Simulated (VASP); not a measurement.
# Timings for Nb: PBEsol and r²SCAN

The system is a crystal of composition Nb. A run at the r²SCAN level (4 atoms, 6×6×4 k mesh) finished in 8.1 min in VASP, with 1 MPI rank on an Intel Xeon Platinum 8481C (Sapphire Rapids).

Cell: 4 atoms, space group Cmce, edges of 4.420, 4.420 and 4.499 Å, angles of 90°, 90° and 118.9°, 19.24 Å³ per atom. Single points with forces, stress and fields on a grid, run with VASP 6.6.1. Settings: a 6×6×4 k mesh; no spin polarisation.

| Method | Basis | Gap (eV) | Pressure (GPa) | Largest force (eV/Å) | Wall time | Hardware |
| --- | --- | --- | --- | --- | --- | --- |
| PBEsol | PAW (Nb_sv), 520 eV | none | 10.9 | 0.779 | 44 s | 1 MPI rank, Intel Xeon 6975P-C (Granite Rapids) |
| r²SCAN | PAW (Nb_sv), 550 eV | none | 15.1 | 0.726 | 8.1 min | 1 MPI rank, Intel Xeon Platinum 8481C (Sapphire Rapids) |

No ratio is drawn from the two times, since the runs differ in hardware and settings. The forces show that the atoms are well away from equilibrium. The time of r²SCAN includes a first step with PBE, which took 1.8 min. A busy host probably lengthened the run of PBEsol.

Starting cell: 2 atoms, space group Fmmm, edges of 5.518, 5.262 and 2.821 Å, angles of 79.9°, 69.9° and 30.2°, 18.69 Å³ per atom. Relaxation of cell and atoms, run with VASP 6.6.1. Settings: plane waves to 550 eV with PAW (Nb_sv); a 6×6×6 k mesh; no spin polarisation. r²SCAN took 44 min with 1 MPI rank on an Intel Xeon Platinum 8481C (Sapphire Rapids). Result: relaxed volume 18.80 Å³/atom, no gap.

The time of r²SCAN includes a first relaxation with PBE, which took 20 min.

Each step of the r²SCAN (single point) run was launched with `mpirun -np 1 vasp_std > vasp.out`.

Times are wall-clock times, each measured once on a shared host, where other jobs can slow it. The results hold for the settings shown, and need not be converged.
